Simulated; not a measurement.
# Timings for C2H5AlSi: PBE, CCSD(T) and more

C2H5AlSi has 9 atoms, and is taken here as neutral and with spin multiplicity 1. A run at the CCSD(T)/def2-TZVPP level (216 basis functions) needed 75 s, on 2 threads of an Arm Neoverse V1. Every run below took under five minutes.

Neighbour distances include: Si–C 1.88 Å, Al–C 1.95 Å, C–C 1.35 Å, Si–H 1.53 Å. Single points, run with an electronic-structure code. Settings: def2-TZVPP (216 functions). Each run used 2 threads of an Arm Neoverse V1.
- PBE-D4: 3.2 s; energy −610.68188 hartree
- r²SCAN-D4: 7.0 s; energy −610.96553 hartree
- B3LYP-D4: 4.0 s; energy −611.14016 hartree
- PBE0-D4: 4.4 s; energy −610.74053 hartree, HOMO–LUMO gap 3.47 eV
- ωB97M-V: 15 s; energy −610.99772 hartree
- CCSD(T) (12 frozen orbitals): 75 s; energy −610.01604 hartree, correlation energy −0.57388 hartree

On like hardware and at like settings, r²SCAN-D4 took about 2.2 times as long as PBE-D4, ωB97M-V about 4.6 times and CCSD(T) about 24 times.

The CCSD(T) run was launched with `dft run in.yaml --threads 2 --pin off --events-out ev --progress --plain --max-ram 4352MiB`.

Times are wall-clock times, each measured once on a host shared with other jobs, which makes it rough. The times of the program are those of a development build of December 2026. Unless noted, its times include a search for a lower state from other starts. The results hold for the settings shown, and need not be converged.
